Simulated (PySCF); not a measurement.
# Timings for CHBF2S: PBE, B3LYP and more

CHBF2S (SMILES FB(F)C=S) has 6 atoms, and is taken here as neutral and with spin multiplicity 1. An NMR calculation at the B3LYP/pcSseg-2 level (201 basis functions) needed 13 s in PySCF, on 1 thread of an Arm Neoverse V1. Every run below took under a minute.

Neighbour distances: C–S 1.62 Å, B–F 1.31 to 1.32 Å, B–C 1.57 Å, C–H 1.10 Å. NMR calculations, computed with PySCF 2.14.0 (with in-house routines). Settings: pcSseg-2 (201 functions); density fitting. Each one ran with 1 thread of an Arm Neoverse V1.

| Method | Mean C shielding (ppm) | Mean H shielding (ppm) | HOMO–LUMO gap (eV) | Wall time |
| --- | --- | --- | --- | --- |
| OPBE | −121.8 | 16.48 | 1.27 | 18 s |
| PBE | −141.1 | 16.44 | 1.22 | 18 s |
| B3LYP | −139.3 | 17.19 | 2.97 | 13 s |
| PBE0 | −136.2 | 16.93 | 3.38 | 13 s |
| ωB97X-D | −140.8 | 17.19 | 7.07 | 18 s |

At the same numerical settings on the same kind of machine, PBE0 took about 0.74 times as long as PBE. A ratio under one can come from fewer iterations or a quieter host.

Each time is the wall time of a single run on a shared host, where other jobs can slow it. Results belong to these settings; their convergence is not shown here.
